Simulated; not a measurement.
# MoS: results and run times by method

MoS has 2 atoms, and is taken here with a charge of +1 and with spin multiplicity 6, which need not be its ground state. A run at the CCSD(T)/def2-SVP level (49 basis functions) finished in 57 s, on 1 thread of an Arm Neoverse V2. Every run below took under a minute.

Neighbour distances: Mo–S 2.05 Å. Single points, run with an electronic-structure code. Settings: def2-SVP (49 functions); unrestricted; core potential. Hardware for each run: 1 thread of an Arm Neoverse V2.

| Method | Energy (hartree) | Correlation energy (hartree) | Wall time | Notes |
| --- | --- | --- | --- | --- |
| PBE | −465.69231 | – | 13 s |  |
| B97M-V | −465.74516 | – | 47 s |  |
| r²SCAN | −465.85701 | – | 27 s | also forces |
| HF | −464.63510 | – | 2.1 s |  |
| B3LYP | −465.87640 | – | 6.0 s |  |
| ωB97M-V | −465.72839 | – | 27 s | also forces |
| ωB97X-V | −465.72306 | – | 25 s |  |
| B2PLYP | −465.51666 | – | 4.1 s | 9 frozen orbitals |
| RPA@PBE | −464.94334 | −0.33848 | 16 s | 9 frozen orbitals |
| CCSD(T) | −465.96429 | −0.36398 | 57 s | no frozen orbitals; scalar-relativistic |

No ratio to PBE is drawn for the higher levels, because of different settings or searches for a lower state.

The CCSD(T) run was launched with `dft run in.yaml --threads 1 --pin off --events-out ev --progress --plain --max-ram 2393MiB`.

Times are wall-clock times, each measured once on a shared host, where other jobs can slow it. The program was a development build of December 2026, and later builds may differ in speed. Unless noted, its times include a search for a lower state from other starts. Results belong to these settings; their convergence is not shown here.
